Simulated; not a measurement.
# How long does r²SCAN take for Si2HOClF?

Si2HOClF (SMILES O[Si+]=[Si](F)Cl) has 6 atoms, and is taken here with a charge of +1 and with spin multiplicity 1. A run at the r²SCAN-D4/def2-SVP level (87 basis functions) finished in 5.1 s, on 1 thread of an AMD EPYC (Zen 3). Every run below took under ten seconds.

Neighbour distances include: Si–Cl 1.97 Å, Si–Si 2.33 Å, Si–F 1.60 Å, Si–O 1.57 Å. Single points, computed with an electronic-structure code. Hardware for each run: 1 thread of an AMD EPYC (Zen 3).

| Method | Basis | Energy (hartree) | HOMO–LUMO gap (eV) | Wall time | Notes |
| --- | --- | --- | --- | --- | --- |
| r²SCAN-D4 | def2-SVP (87 functions) | −1214.01190 | 2.26 | 5.1 s | no search from other starts |
| HF | STO-3G (38 functions) | −1198.09192 | – | 0.82 s |  |

No ratio is drawn from the two times, since the runs differ in settings.

The r²SCAN-D4/def2-SVP run was launched with `dft run input.yaml --threads 1 --pin off --max-ram 2610MiB --events-out events.jsonl --progress --plain --runs-dir runs`.

Times are wall-clock times, each measured once on a shared host, where other jobs can slow it. The program was a development build of December 2026, and later builds may differ in speed. Unless noted, its times include a search for a lower state from other starts. Results belong to these settings; their convergence is not shown here.
